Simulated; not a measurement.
# The cost of calculations on MgSnF4

The system is a crystal of composition MgSnF4. A relaxation of cell and atoms at the r²SCAN+rVV10 level (6 atoms, 8×8×8 k mesh) took 1.7 min, on 2 threads of an Intel Xeon at 2.5 GHz (Skylake/Cascade Lake).

Starting cell: 6 atoms, space group R-3m, edges of 6.447 Å, angles of 35.1°, 13.16 Å³ per atom. Relaxation of cell and atoms, run with an electronic-structure code. Settings: plane waves to 500 eV with PAW; an 8×8×8 k mesh; no spin polarisation. r²SCAN+rVV10 took 1.7 min on 2 threads of an Intel Xeon at 2.5 GHz (Skylake/Cascade Lake). Result: relaxed volume 13.01 Å³/atom, gap 3.75 eV.

Starting cell: 6 atoms, space group P1, edges of 6.509, 6.489 and 6.438 Å, angles of 34.6°, 34.2° and 34.2°, 12.86 Å³ per atom. Relaxation of cell and atoms, run with an electronic-structure code. Settings: plane waves to 420 eV with PAW; a 6×6×6 k mesh; no spin polarisation. PBEsol took 13 min on 2 threads of an Intel Xeon at 2.5 GHz (Skylake/Cascade Lake). Result: relaxed volume 15.28 Å³/atom, gap 3.97 eV.

The r²SCAN+rVV10 run was launched with `dft run input.yaml --threads 2 --pin off --max-ram 2211MiB --backend cpu --events-out ev --progress --plain --runs-dir out`.

Each time is the wall time of a single run on a shared host, where other jobs can slow it. The program was a development build of December 2026, and later builds may differ in speed. Gaps are read on the k mesh, which can miss the band edges. Results belong to these settings; their convergence is not shown here.
